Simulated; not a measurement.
# Timings for MgSi2: PBE, CCSD(T) and more

MgSi2 has 3 atoms, and is taken here with a charge of +1 and with spin multiplicity 2. A run at the CCSD(T)/def2-TZVPP level (116 basis functions) finished in 7.5 s, on 2 threads of an Arm Neoverse V2, building on an earlier run. Every run below took under ten seconds.

Neighbour distances: Si–Si 2.19 Å, Mg–Si 2.50 Å. Single points, run with an electronic-structure code. Settings: unrestricted. Each run used 2 threads of an Arm Neoverse V2.

| Method | Basis | Energy (hartree) | Correlation energy (hartree) | Wall time | Notes |
| --- | --- | --- | --- | --- | --- |
| PBE-D4 | def2-TZVP (106 functions) | −778.33066 | – | 1.7 s | no search from other starts; started from an earlier run |
| r²SCAN-D4 | def2-TZVP (106 functions) | −778.65398 | – | 4.5 s | no search from other starts; started from an earlier run |
| PBE0-D4 | def2-TZVP (106 functions) | −778.39002 | – | 5.5 s |  |
| CCSD(T) | def2-TZVPP (116 functions) | −777.57987 | −0.42109 | 7.5 s | 11 frozen orbitals; no search from other starts; started from an earlier run |

No ratio to PBE-D4/def2-TZVP is drawn for r²SCAN-D4/def2-TZVP, PBE0-D4/def2-TZVP or CCSD(T)/def2-TZVPP, because of different settings or a start from an earlier run. ⟨S²⟩ of the unrestricted determinant reaches 1.23, against 0.75 for a pure spin state. The T1 diagnostic reaches 0.062, so coupled cluster is less dependable here than usual.

The CCSD(T)/def2-TZVPP run was launched with `dft run in.yaml --threads 2 --pin off --events-out ev --progress --plain --max-ram 4352MiB`.

Times are wall-clock times, each measured once on a shared host, where other jobs can slow it. The program was a development build of December 2026, and later builds may differ in speed. Unless noted, its times include a search for a lower state from other starts. The results hold for the settings shown, and need not be converged.
